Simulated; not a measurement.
# How long does r²SCAN take for GeSiNH5F?

GeSiNH5F has 9 atoms, and is taken here with a charge of +1 and with spin multiplicity 1. A run at the r²SCAN-D4/def2-SVP level (103 basis functions) needed 1.3 s, on 2 threads of an Intel Xeon Platinum 8488C (Sapphire Rapids).

Neighbour distances: Ge–N 1.77 Å, Si–F 1.77 Å, Si–H 1.45 Å, N–H 1.02 Å. No bond of normal length joins SiH3F and GeNH2, which come within 2.23 Å. Single points, run with an electronic-structure code. Each run used 2 threads of an Intel Xeon Platinum 8488C (Sapphire Rapids).

| Method | Basis | Energy (hartree) | HOMO–LUMO gap (eV) | Wall time | Notes |
| --- | --- | --- | --- | --- | --- |
| r²SCAN-D4 | def2-SVP (103 functions) | −2523.30869 | 4.98 | 1.3 s | no search from other starts |
| HF | STO-3G (42 functions) | −2491.91574 | – | 0.22 s |  |

No cost ratio is given, since the runs differ in settings.

The r²SCAN-D4/def2-SVP run was launched with `dft run input.yaml --threads 2 --pin off --max-ram 4350MiB --events-out events.jsonl --progress --plain --runs-dir runs`.

Each time is the wall time of a single run on a shared host, where other jobs can slow it. The program was a development build of December 2026, and later builds may differ in speed. Unless noted, its times include a search for a lower state from other starts. The results hold for the settings shown, and need not be converged.
